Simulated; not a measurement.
# Timings for BGe63H: PBEsol and HSE06

The system is a supercell of composition BGe63H. A run at the HSE06 level (65 atoms, 1×1×1 shifted k mesh) needed 37 s, on one NVIDIA GB200 GPU and 8 threads of an Arm Neoverse V2. Every run below took under a minute.

Cell: 65 atoms, edges of 11.351 Å, angles of 90°, 22.50 Å³ per atom. Single point with forces, populations and analysis of states, computed with an electronic-structure code. Settings: plane waves to 420 eV with PAW; a 1×1×1 shifted k mesh; no spin polarisation; symmetry off. HSE06 took 37 s on one NVIDIA GB200 GPU and 8 threads of an Arm Neoverse V2. Result: largest force 0.193 eV/Å.

At one k point in this cell, the results of HSE06 may be off.

Starting cell: 65 atoms, edges of 11.351 Å, angles of 90°, 22.50 Å³ per atom. Its atoms' positions may differ from those above. Relaxation of the atoms, computed with an electronic-structure code. Further output: populations. Settings: plane waves to 420 eV with PAW; a 1×1×1 shifted k mesh; no spin polarisation; symmetry off. PBEsol took 5.8 s on one NVIDIA GB200 GPU and 8 threads of an Arm Neoverse V2. Result: gap 0.47 eV.

The HSE06 run was launched with `dft run in.yaml --threads 8 --pin off --max-ram 118750MiB --runs-dir r --events-out ev --progress --plain --backend cuda --devices 0, --max-vram 170GiB`.

Each time is the wall time of a single run on a shared host, where other jobs can slow it. Other jobs may have used the GPU too. The program was a development build of December 2026, and later builds may differ in speed. Gaps lie between the cell's highest filled and lowest empty level on the k mesh. The results hold for the settings shown, and need not be converged.
